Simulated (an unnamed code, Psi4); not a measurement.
C6H5 at 12 levels of theory: results, times and hardware

C6H5 has 11 atoms, and is taken here with a charge of +1 and with spin multiplicity 1. A run at the CCSD(T)/def2-SVP level (109 basis functions) took 63 s in the unnamed code, on 1 thread of an Intel Xeon Platinum 8488C (Sapphire Rapids).

Neighbour distances: C–C 1.37 to 1.39 Å, C–H 1.08 Å. Single points, run with the unnamed code.

Method     Basis                        Energy (hartree)  Correlation energy (hartree)  HOMO–LUMO gap (eV)  Wall time  Hardware                                               Notes
PBE        def2-SVP (109 functions)     −230.76515        –                             0.70                21 s       1 thread, Intel Xeon Platinum 8488C (Sapphire Rapids)
SVWN5      def2-SVP (109 functions)     −228.92563        –                             0.70                9.0 s      1 thread, Intel Xeon Platinum 8488C (Sapphire Rapids)
r²SCAN     def2-SVP (109 functions)     −230.91895        –                             1.03                18 s       1 thread, Intel Xeon Platinum 8488C (Sapphire Rapids)
HF         def2-SVP (109 functions)     −229.55142        –                             8.75                6.6 s      1 thread, Intel Xeon Platinum 8488C (Sapphire Rapids)
B3LYP      def2-SVP (109 functions)     −231.06229        –                             2.14                14 s       1 thread, Intel Xeon Platinum 8488C (Sapphire Rapids)
BHLYP      def2-SVP (109 functions)     −230.90994        –                             4.54                18 s       1 thread, Intel Xeon Platinum 8488C (Sapphire Rapids)
PBE0       def2-SVP (109 functions)     −230.77851        –                             2.60                14 s       1 thread, Intel Xeon Platinum 8488C (Sapphire Rapids)
B2GP-PLYP  def2-mTZVPP (139 functions)  −230.99042        –                             –                   8.5 s      2 threads, AMD EPYC 7R13 (Zen 3)                       6 frozen orbitals; also forces
MP2        def2-SVP (109 functions)     −230.29753        −0.74611                      –                   10 s       1 thread, Intel Xeon Platinum 8488C (Sapphire Rapids)  6 frozen orbitals
CCSD(T)    def2-SVP (109 functions)     −230.37779        −0.82638                      –                   63 s       1 thread, Intel Xeon Platinum 8488C (Sapphire Rapids)  6 frozen orbitals

With matching settings and hardware, PBE0/def2-SVP took about 2.0 times as long as HF/def2-SVP. No ratio to HF/def2-SVP is drawn for B2GP-PLYP/def2-mTZVPP, MP2/def2-SVP or CCSD(T)/def2-SVP, because of different hardware or settings or searches for a lower state. MP2/def2-SVP gives 90 % of the correlation energy of CCSD(T)/def2-SVP.

The geometry is the same as above. Single points, run with Psi4 1.11. Settings: def2-SVP (109 functions).

Method  Energy (hartree)  Correlation energy (hartree)  HOMO–LUMO gap (eV)  Hardware                                       Notes
BLYP    −230.96845        –                             0.63                1 thread, Intel Xeon 6975P-C (Granite Rapids)
r²SCAN  −230.91897        –                             1.03                1 thread, AMD EPYC 7R32 (Zen 2)
HF      −229.55142        –                             8.75                1 thread, Intel Xeon 6975P-C (Granite Rapids)  also forces
B2PLYP  −230.80233        –                             –                   1 thread, AMD EPYC 7R32 (Zen 2)                6 frozen orbitals; density fitting for correlation
MP2     −230.29753        −0.74611                      –                   1 thread, Intel Xeon 6975P-C (Granite Rapids)  6 frozen orbitals

No ratio to BLYP is drawn for r²SCAN, B2PLYP or MP2, since the runs differ in hardware or settings.

The CCSD(T)/def2-SVP run was launched with:
    dft run input.yaml --threads 1 --pin off --max-ram 3480MiB --events-out events.jsonl --progress --plain --runs-dir runs

Each time is the wall time of a single run on a host shared with other jobs, which makes it rough. The unnamed code was a development build of December 2026, and later builds may differ in speed. Unless noted, its times include a search for a lower state from other starts. Results belong to these settings; their convergence is not shown here.
